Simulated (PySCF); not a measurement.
# What WP04 and PBE0 cost for C8H12

C8H12 (SMILES CCC#CC=CCC) has 20 atoms, and is taken here as neutral and with spin multiplicity 1. An NMR calculation at the PBE0/pcSseg-1 level (196 basis functions) took 39 s in PySCF, on 1 thread of an Intel Xeon Platinum 8488C (Sapphire Rapids).

Neighbour distances: C–C 1.20 to 1.53 Å, C–H 1.08 to 1.09 Å. NMR calculations, computed with PySCF 2.14.0 (with in-house routines). Settings: density fitting. Each run used 1 thread of an Intel Xeon Platinum 8488C (Sapphire Rapids).
- PBE0 (pcSseg-1, 196 functions; also field gradients and fields on a grid): 39 s; mean C shielding 119.2 ppm, mean H shielding 29.36 ppm, HOMO–LUMO gap 6.04 eV
- WP04 (6-31G-J, 144 functions): 24 s; mean C shielding 119.1 ppm, mean H shielding 30.95 ppm, HOMO–LUMO gap 5.23 eV

No ratio is drawn from the two times, since the runs differ in settings.

Each time is the wall time of a single run on a host shared with other jobs, which makes it rough. Results belong to these settings; their convergence is not shown here.
